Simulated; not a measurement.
Timings for Si19N24: PBEsol and HSE06

The system is a supercell of composition Si19N24. A run at the HSE06 level (43 atoms, 1×1×1 shifted k mesh) took 5.4 s, on one NVIDIA GB200 GPU and 8 threads of an Arm Neoverse V2. Every run below took under ten seconds.

Cell: 43 atoms, edges of 7.625, 7.625 and 8.731 Å, angles of 90°, 90° and 120°, 10.22 Å³ per atom. Single point with forces, populations and analysis of states, run with an electronic-structure code. Settings: plane waves to 420 eV with PAW; a 1×1×1 shifted k mesh; no spin polarisation; symmetry off. HSE06 took 5.4 s on one NVIDIA GB200 GPU and 8 threads of an Arm Neoverse V2. Result: gap 2.42 eV, largest force 0.308 eV/Å.

Starting cell: 43 atoms, edges of 7.625, 7.625 and 8.731 Å, angles of 90°, 90° and 120°, 10.22 Å³ per atom. Its atoms' positions may differ from those above. Relaxation of the atoms, computed with an electronic-structure code. Further output: populations. Settings: plane waves to 420 eV with PAW; a 1×1×1 shifted k mesh; no spin polarisation; symmetry off. PBEsol took 5.8 s on one NVIDIA GB200 GPU and 8 threads of an Arm Neoverse V2. Result: gap 1.41 eV.

The HSE06 run was launched with:
    dft run in.yaml --threads 8 --pin off --max-ram 118750MiB --runs-dir r --events-out ev --progress --plain --backend cuda --devices 0, --max-vram 170GiB

Times are wall-clock times, each measured once on a host shared with other jobs, which makes it rough. Other jobs may have used the GPU too. The program was a development build of December 2026, and later builds may differ in speed. Gaps lie between the cell's highest filled and lowest empty level on the k mesh. The 1×1×1 mesh is coarse, and a denser one would cost more. Results belong to these settings; their convergence is not shown here.
